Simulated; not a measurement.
# How long does r²SCAN take for ZnGa63As64?

The system is a supercell of composition ZnGa63As64 with a charge of −2 per cell. A run at the r²SCAN level (128 atoms, 1×1×1 shifted k mesh) finished in 32 s, on one NVIDIA GB200 GPU and 8 threads of an Arm Neoverse V2. Every run below took under a minute.

Cell: 128 atoms, edges of 16.009 Å, angles of 60°, 22.67 Å³ per atom. Single point with forces, populations and analysis of states, run with an electronic-structure code. Settings: plane waves to 500 eV with PAW; a 1×1×1 shifted k mesh; spin-polarised; symmetry off. r²SCAN took 32 s on one NVIDIA GB200 GPU and 8 threads of an Arm Neoverse V2. Result: gap 0.03 eV, largest force 0.110 eV/Å, net moment 0.60 μB.

Starting cell: 128 atoms, edges of 16.009 Å, angles of 60°, 22.67 Å³ per atom. Its atoms' positions may differ from those above. Relaxation of the atoms, computed with an electronic-structure code. Further output: populations. Settings: plane waves to 420 eV with PAW; a 1×1×1 shifted k mesh; spin-polarised; symmetry off. PBEsol took 21 s on one NVIDIA GB200 GPU and 8 threads of an Arm Neoverse V2. Result: no gap.

The r²SCAN run was launched with `dft run in.yaml --threads 8 --pin off --max-ram 118750MiB --runs-dir r --events-out ev --progress --plain --backend cuda --devices 0, --max-vram 170GiB`.

Times are wall-clock times, each measured once on a shared host, where other jobs can slow it. Other jobs may have used the GPU too. The times of the program are those of a development build of December 2026. With spin, its times can include a search for a lower state. Gaps lie between the cell's highest filled and lowest empty level on the k mesh. The 1×1×1 mesh is coarse, and a denser one would cost more. Some runs may not have reached the lowest state. Results belong to these settings; their convergence is not shown here.
